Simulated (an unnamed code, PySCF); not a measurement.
# The cost of calculations on C4H7FS2

C4H7FS2 (SMILES FCC1SCCS1) has 14 atoms, and is taken here as neutral and with spin multiplicity 1. A run at the CCSD(T)/def2-SVP level (141 basis functions) took 7.2 s in the unnamed code, on 4 threads of an AMD EPYC 9R45 (Zen 5).

Neighbour distances: C–S 1.83 to 1.85 Å, C–F 1.38 Å, C–C 1.52 Å, C–H 1.10 to 1.11 Å. Single points, computed with the unnamed code. Hardware for each run: 4 threads of an AMD EPYC 9R45 (Zen 5).
- MP2 (def2-TZVPP, 337 functions; 15 frozen orbitals): 3.3 s; energy −1051.43576 hartree, correlation energy −1.27625 hartree
- CCSD(T) (def2-SVP, 141 functions; 15 frozen orbitals): 7.2 s; energy −1050.68408 hartree, correlation energy −1.10211 hartree

No cost ratio is given, since the runs differ in settings.

Another geometry was used too. Neighbour distances: C–S 1.82 to 1.84 Å, C–F 1.37 Å, C–C 1.51 to 1.52 Å, C–H 1.09 to 1.10 Å. NMR calculation, run with PySCF 2.14.0 (with in-house routines). Settings: def2-SVP (141 functions); density fitting; ωB97X-D. Result: mean C shielding 142.1 ppm, mean H shielding 28.66 ppm, HOMO–LUMO gap 10.66 eV.

Neighbour distances: C–S 1.82 to 1.84 Å, C–F 1.37 Å, C–C 1.51 to 1.52 Å, C–H 1.09 to 1.10 Å. Single point, run with the unnamed code. Settings: def2-SVP (141 functions); no search from other starts. r²SCAN-D4 took 0.64 s on 4 threads of an AMD EPYC 9R45 (Zen 5). Result: energy −1052.22354 hartree.

The CCSD(T)/def2-SVP run was launched with `dft run input.yaml --threads 4 --pin off --max-ram 7830MiB --events-out events.jsonl --progress --plain --runs-dir runs`.

Each time is the wall time of a single run on a shared host, where other jobs can slow it. The unnamed code was a development build of December 2026, and later builds may differ in speed. Unless noted, its times include a search for a lower state from other starts. Results belong to these settings; their convergence is not shown here.
